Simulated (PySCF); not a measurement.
# What M06-L and r²SCAN cost for PrCl4

PrCl4 has 5 atoms, and is taken here as neutral and with spin multiplicity 1. A run at the r²SCAN level (102 basis functions) finished in 7.8 s in PySCF, on 2 threads of an Intel Xeon Platinum 8488C (Sapphire Rapids), building on an earlier run. Every run below took under ten seconds.

Neighbour distances: Pr–Cl 2.47 Å. Single points with forces, run with PySCF 2.14.0. Settings: Pr lcecp-2-SVP with ECP47, Cl def2-SVP (102 functions); density fitting; one f electron in the core, outside the multiplicity; started from an earlier run. Hardware for each run: 2 threads of an Intel Xeon Platinum 8488C (Sapphire Rapids).

| Method | Energy (hartree) | HOMO–LUMO gap (eV) | Wall time |
| --- | --- | --- | --- |
| M06-L | −1879.84132 | 5.33 | 7.8 s |
| r²SCAN | −1879.73328 | 5.36 | 7.8 s |

No ratio is drawn from the two times, because of a start from an earlier run.

The r²SCAN run was launched with `OMP_NUM_THREADS=2 python run.py`.

Each time is the wall time of a single run on a shared host, where other jobs can slow it. Results belong to these settings; their convergence is not shown here.
